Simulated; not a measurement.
# Timings for C4H5F2NO: r²SCAN, CCSD(T) and more

C4H5F2NO (SMILES COC(F)(F)CC#N) has 13 atoms, and is taken here as neutral and with spin multiplicity 1. A run at the CCSD(T)/def2-SVP level (137 basis functions) took 37 s, on 4 threads of an Arm Neoverse V1. Every run below took under a minute.

Neighbour distances include: C–F 1.35 to 1.36 Å, C–O 1.34 to 1.42 Å, C–N 1.16 Å, C–C 1.45 to 1.52 Å. Single points, computed with an electronic-structure code. Each run used 4 threads of an Arm Neoverse V1.
- MP2 (def2-TZVPP, 318 functions; 8 frozen orbitals): 9.0 s; energy −484.33460 hartree, correlation energy −1.56243 hartree
- CCSD(T) (def2-SVP, 137 functions; 8 frozen orbitals): 37 s; energy −483.50849 hartree, correlation energy −1.31334 hartree

No ratio is drawn from the two times, since the runs differ in settings.

Another geometry was used too. Neighbour distances include: C–F 1.37 Å, C–O 1.34 to 1.43 Å, C–N 1.14 Å, C–C 1.44 to 1.53 Å. Single point, run with an electronic-structure code. Settings: def2-SVP (137 functions); no search from other starts. r²SCAN-D4 took 2.0 s on 4 threads of an Arm Neoverse V1. Result: energy −484.47082 hartree.

The CCSD(T)/def2-SVP run was launched with `dft run input.yaml --threads 4 --pin off --max-ram 7830MiB --events-out events.jsonl --progress --plain --runs-dir runs`.

Times are wall-clock times, each measured once on a shared host, where other jobs can slow it. The times of the program are those of a development build of December 2026. Unless noted, its times include a search for a lower state from other starts. The results hold for the settings shown, and need not be converged.
